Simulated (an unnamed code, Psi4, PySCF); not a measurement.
CH6Ge: results and run times by method

CH6Ge has 8 atoms, and is taken here as neutral and with spin multiplicity 1. A run at the CCSDT(Q)/cc-pVDZ level (71 basis functions) needed 39 s in the unnamed code, on 1 thread of an AMD EPYC 7B13 (Zen 3).

Neighbour distances: Ge–C 1.95 Å, Ge–H 1.54 Å, C–H 1.09 Å. Single points, run with the unnamed code.

Method          Basis                    Energy (hartree)  Correlation energy (hartree)  HOMO–LUMO gap (eV)  Dipole (D)  Wall time  Hardware                                            Notes
PBE             cc-pVDZ (71 functions)   −2118.28534       –                             8.13                –           1.8 s      1 thread, AMD EPYC 7B13 (Zen 3)
B97M-V          cc-pVDZ (71 functions)   −2118.28554       –                             –                   –           4.8 s      1 thread, AMD EPYC 7B13 (Zen 3)
r²SCAN          cc-pVDZ (71 functions)   −2118.63362       –                             –                   0.77        2.8 s      1 thread, AMD EPYC 7B13 (Zen 3)                     also forces
HF              cc-pVDZ (71 functions)   −2116.68784       –                             –                   –           1.1 s      1 thread, AMD EPYC 7B13 (Zen 3)                     unrestricted
B3LYP           cc-pVDZ (71 functions)   −2118.72610       –                             –                   –           1.8 s      1 thread, AMD EPYC 7B13 (Zen 3)
HSE06           cc-pVTZ (157 functions)  −2118.44293       –                             –                   –           1.4 s      1 × NVIDIA H100 + 2 threads, AMD EPYC 7R13 (Zen 3)
r²SCAN0         cc-pVDZ (71 functions)   −2118.61583       –                             –                   –           2.9 s      1 thread, AMD EPYC 7B13 (Zen 3)
B2PLYP          cc-pVDZ (71 functions)   −2118.19580       –                             –                   –           2.6 s      1 thread, AMD EPYC 7B13 (Zen 3)                     15 frozen orbitals
MP2             STO-3G (29 functions)    −2092.76218       −0.09708                      –                   –           0.36 s     1 thread, AMD EPYC 7B13 (Zen 3)                     no frozen orbitals; also forces
RPA@PBE         cc-pVDZ (71 functions)   −2117.13943       −0.47874                      –                   –           2.0 s      1 thread, AMD EPYC 7B13 (Zen 3)                     15 frozen orbitals
SC-NEVPT2(8,8)  cc-pVDZ (71 functions)   −2116.94001       –                             –                   –           8.5 s      1 thread, AMD EPYC 7B13 (Zen 3)                     frozen core
CCSD(T)         cc-pVDZ (71 functions)   −2117.01443       −0.32658                      –                   –           6.0 s      1 thread, AMD EPYC 7B13 (Zen 3)                     10 frozen orbitals
CCSD(T)         cc-pVTZ (157 functions)  −2117.13848       −0.36293                      –                   –           2.8 s      1 × NVIDIA H100 + 2 threads, AMD EPYC 7R13 (Zen 3)  15 frozen orbitals; also forces
BCCD(T)         cc-pVDZ (71 functions)   −2116.99215       −0.30431                      –                   –           1.9 s      1 thread, AMD EPYC 7B13 (Zen 3)                     15 frozen orbitals
CCSDT(Q)        cc-pVDZ (71 functions)   −2116.99328       −0.30543                      –                   –           39 s       1 thread, AMD EPYC 7B13 (Zen 3)                     15 frozen orbitals
CCSDTQ          STO-3G (29 functions)    −2092.79565       −0.13054                      –                   –           7.0 s      1 thread, AMD EPYC 7B13 (Zen 3)                     15 frozen orbitals

On like hardware and at like settings, SC-NEVPT2(8,8)/cc-pVDZ took about 1.8 times as long as B97M-V/cc-pVDZ, BCCD(T)/cc-pVDZ about 0.39 times and CCSDT(Q)/cc-pVDZ about 8.0 times. A ratio under one can come from fewer iterations or a quieter host. No ratio to B97M-V/cc-pVDZ is drawn for some of the others, since the runs differ in hardware or settings.

Neighbour distances: Ge–C 1.95 Å, Ge–H 1.54 Å, C–H 1.09 Å. Single points, computed with Psi4 1.11. Settings: def2-SVPD (106 functions).

Method   Energy (hartree)  Correlation energy (hartree)  HOMO–LUMO gap (eV)  Dipole (D)  Notes
revPBE   −2118.24583       –                             7.41                0.73
TPSS     −2118.41278       –                             7.71                0.74
HF       −2116.43053       –                             14.17               0.69
ωB97M-V  −2118.25876       –                             12.54               0.67
B2PLYP   −2117.98804       –                             –                   –           10 frozen orbitals; density fitting for correlation
MP2      −2116.83501       −0.40448                      –                   –           10 frozen orbitals
MP3      −2116.85257       −0.42204                      –                   –           10 frozen orbitals
CCSD(T)  −2116.87668       −0.44615                      –                   –           10 frozen orbitals

MP2 gives 91 % of the correlation energy of CCSD(T).

Neighbour distances at the start: Ge–C 1.97 Å, Ge–H 1.55 Å, C–H 1.11 Å. Geometry optimisations, run with the unnamed code.

Method     Basis                       Energy (hartree)  Dipole (D)  Wall time  Hardware                                                 Notes
PBE-D4     def2-SVP (76 functions)     −2118.03294       0.76        1.8 s      2 threads, Intel Xeon 6975P-C (Granite Rapids)
r²SCAN-D4  def2-TZVPP (163 functions)  −2118.68918       0.74        10 s       4 threads, Intel Xeon at 2.7 GHz
B3LYP-D4   def2-TZVPP (163 functions)  −2118.78907       0.70        9.8 s      4 threads, Intel Xeon at 2.7 GHz
B2PLYP     def2-TZVPP (163 functions)  −2118.31240       –           1.8 min    4 threads, Intel Xeon at 2.5 GHz (Skylake/Cascade Lake)  10 frozen orbitals

No ratio to PBE-D4/def2-SVP is drawn for r²SCAN-D4/def2-TZVPP, B3LYP-D4/def2-TZVPP or B2PLYP/def2-TZVPP, since the runs differ in hardware and settings.

Neighbour distances: Ge–C 1.95 Å, Ge–H 1.54 Å, C–H 1.09 Å. Single points, computed with PySCF 2.14.0. Settings: def2-SVPD (106 functions). Hardware for each run: 1 thread of an Arm Neoverse V1.

Method   Energy (hartree)  Correlation energy (hartree)  HOMO–LUMO gap (eV)  Dipole (D)  Notes
PBE      −2118.03245       –                             7.42                0.73
r²SCAN   −2118.38442       –                             8.38                0.73
PBE0     −2118.10378       –                             9.34                0.70
B2PLYP   −2117.98805       –                             –                   –           10 frozen orbitals
CCSD(T)  −2116.87668       −0.44615                      –                   –           10 frozen orbitals

The CCSDT(Q)/cc-pVDZ run was launched with:
    dft run in.yaml --threads 1 --pin off --events-out ev --progress --plain --max-ram 2393MiB

Each time is the wall time of a single run on a shared host, where other jobs can slow it. Other jobs may have used the GPU too. The times of the unnamed code are those of a development build of December 2026. Unless noted, its times include a search for a lower state from other starts. The results hold for the settings shown, and need not be converged.
